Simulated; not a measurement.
# The cost of calculations on SrP3

The system is a crystal of composition SrP3. A run at the r²SCAN level (16 atoms, 6×6×4 k mesh) took 3.3 min, on 1 thread of an Arm Neoverse V2.

Cell: 16 atoms, space group C2/m, edges of 6.863, 6.863 and 8.617 Å, angles of 101.6°, 101.6° and 65.6°, 22.43 Å³ per atom. Single points with forces and stress, run with an electronic-structure code. Settings: no spin polarisation.

| Method | Basis | k mesh | Gap (eV) | Pressure (GPa) | Largest force (eV/Å) | Wall time | Hardware | Notes |
| --- | --- | --- | --- | --- | --- | --- | --- | --- |
| PBE | PAW, 420 eV | 4×4×2 | 0.36 | 1.1 | 0.344 | 12 s | 1 thread, Intel Xeon 6975P-C (Granite Rapids) |  |
| r²SCAN | PAW, 500 eV | 6×6×4 | 0.58 | 0.3 | 0.108 | 3.3 min | 1 thread, Arm Neoverse V2 | also populations, fields on a grid and field gradients |

No cost ratio is given, since the runs differ in hardware and settings.

The r²SCAN run was launched with `dft run input.yaml --threads 1 --pin off --max-ram 2560MiB --backend cpu --events-out ev --progress --plain --runs-dir out`.

Each time is the wall time of a single run on a host shared with other jobs, which makes it rough. The times of the program are those of a development build of December 2026. Gaps are read on the k mesh, which can miss the band edges. The results hold for the settings shown, and need not be converged.
